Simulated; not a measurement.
# Timings for KSO2: PBE, CCSD(T) and more

KSO2 (SMILES O=S=O.[K+]) has 4 atoms, and is taken here with a charge of +1 and with spin multiplicity 1. A run at the CCSD(T)/def2-TZVPPD level (167 basis functions) needed 15 s, on 2 threads of an Intel Xeon 6975P-C (Granite Rapids).

Neighbour distances: S–O 1.44 Å. No bond of normal length joins K and SO2, which come within 5.80 Å. Single points, run with an electronic-structure code. Settings: def2-TZVPPD (167 functions). Hardware for each run: 2 threads of an Intel Xeon 6975P-C (Granite Rapids).
- PBE-D4: 1.1 s; energy −1147.93903 hartree
- r²SCAN-D4: 2.1 s; energy −1148.33756 hartree
- B3LYP-D4: 1.9 s; energy −1148.49418 hartree
- PBE0-D4: 1.7 s; energy −1147.99894 hartree, HOMO–LUMO gap 6.24 eV
- ωB97M-V: 5.5 s; energy −1148.38724 hartree
- CCSD(T) (12 frozen orbitals): 15 s; energy −1147.16634 hartree, correlation energy −0.85029 hartree

On like hardware and at like settings, r²SCAN-D4 took about 1.9 times as long as PBE-D4, ωB97M-V about 4.8 times and CCSD(T) about 13 times.

The CCSD(T) run was launched with `dft run in.yaml --threads 2 --pin off --events-out ev --progress --plain --max-ram 5222MiB`.

Each time is the wall time of a single run on a host shared with other jobs, which makes it rough. The program was a development build of December 2026, and later builds may differ in speed. Unless noted, its times include a search for a lower state from other starts. The results hold for the settings shown, and need not be converged.
